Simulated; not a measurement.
# BeSi2H6: results and run times by method

BeSi2H6 has 9 atoms, and is taken here as neutral and with spin multiplicity 1. A run at the CCSD(T)/def2-TZVPD level (162 basis functions) took 9.5 s, on 4 threads of an Arm Neoverse V1, building on an earlier run. Every run below took under ten seconds.

Neighbour distances: Be–Si 2.19 Å, Si–H 1.50 Å. Single points, computed with an electronic-structure code. Settings: no search from other starts; started from an earlier run. Each one ran with 4 threads of an Arm Neoverse V1.

| Method | Basis | Energy (hartree) | Correlation energy (hartree) | HOMO–LUMO gap (eV) | Wall time | Notes |
| --- | --- | --- | --- | --- | --- | --- |
| LDA | def2-TZVP (129 functions) | −594.71361 | – | 3.64 | 0.45 s |  |
| PBE-D4 | def2-TZVP (129 functions) | −596.96979 | – | 3.73 | 1.0 s | also forces |
| r²SCAN-D4 | def2-TZVP (129 functions) | −597.24309 | – | 4.20 | 1.8 s |  |
| HF | def2-TZVP (129 functions) | −595.98477 | – | 11.02 | 0.40 s |  |
| BHLYP-D4 | def2-TZVP (129 functions) | −597.31696 | – | 7.46 | 1.0 s |  |
| CAM-B3LYP-D4 | def2-TZVP (129 functions) | −597.31131 | – | 7.93 | 1.0 s |  |
| r²SCANh-D4 | def2-TZVP (129 functions) | −597.24084 | – | 4.87 | 1.8 s |  |
| PBE-QIDH | def2-TZVP (129 functions) | −596.86015 | – | – | 1.6 s | 10 frozen orbitals |
| MP2 | def2-TZVP (129 functions) | −596.28925 | −0.30447 | – | 0.50 s | 10 frozen orbitals |
| RPA@PBE | def2-TZVP (129 functions) | −596.59546 | −0.65009 | – | 1.4 s | 10 frozen orbitals |
| CCSD(T) | def2-TZVPD (162 functions) | −596.36998 | −0.38491 | – | 9.5 s | 10 frozen orbitals |

No ratio to PBE-D4/def2-TZVP is drawn for the higher levels, since the runs differ in settings.

The CCSD(T)/def2-TZVPD run was launched with `dft run in.yaml --threads 4 --pin off --events-out ev --progress --plain --max-ram 3916MiB`.

Times are wall-clock times, each measured once on a shared host, where other jobs can slow it. The times of the program are those of a development build of December 2026. Results belong to these settings; their convergence is not shown here.
